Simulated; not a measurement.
# What PBE and r²SCAN cost for NbWS5

The system is a crystal of composition NbWS5. A run at the r²SCAN level (14 atoms, 6×8×4 k mesh) needed 2.5 min, on 1 thread of an Intel Xeon 6975P-C (Granite Rapids).

Starting cell: 14 atoms, space group P2_1/m, edges of 5.000, 4.300 and 14.000 Å, angles of 90°, 21.50 Å³ per atom. Relaxation of cell and atoms, computed with an electronic-structure code. Settings: plane waves to 420 eV with PAW; a 3×3×1 k mesh; no spin polarisation. PBE took 59 s on 1 thread of an Intel Xeon 6975P-C (Granite Rapids). Result: relaxed volume 28.25 Å³/atom, gap 0.31 eV.

Another cell: 14 atoms, space group P2_1/m, edges of 6.837, 4.568 and 14.165 Å, angles of 90°, 91.4° and 90°, 31.59 Å³ per atom. Single point with forces and stress, computed with an electronic-structure code. Settings: plane waves to 500 eV with PAW; a 6×8×4 k mesh; no spin polarisation. r²SCAN took 2.5 min on 1 thread of an Intel Xeon 6975P-C (Granite Rapids). Result: no gap, pressure −1.1 GPa, largest force 0.412 eV/Å.

The r²SCAN run was launched with `dft run input.yaml --threads 1 --pin off --max-ram 2560MiB --backend cpu --events-out ev --progress --plain --runs-dir out`.

Each time is the wall time of a single run on a host shared with other jobs, which makes it rough. The times of the program are those of a development build of December 2026. Gaps are read on the k mesh, which can miss the band edges. Results belong to these settings; their convergence is not shown here.
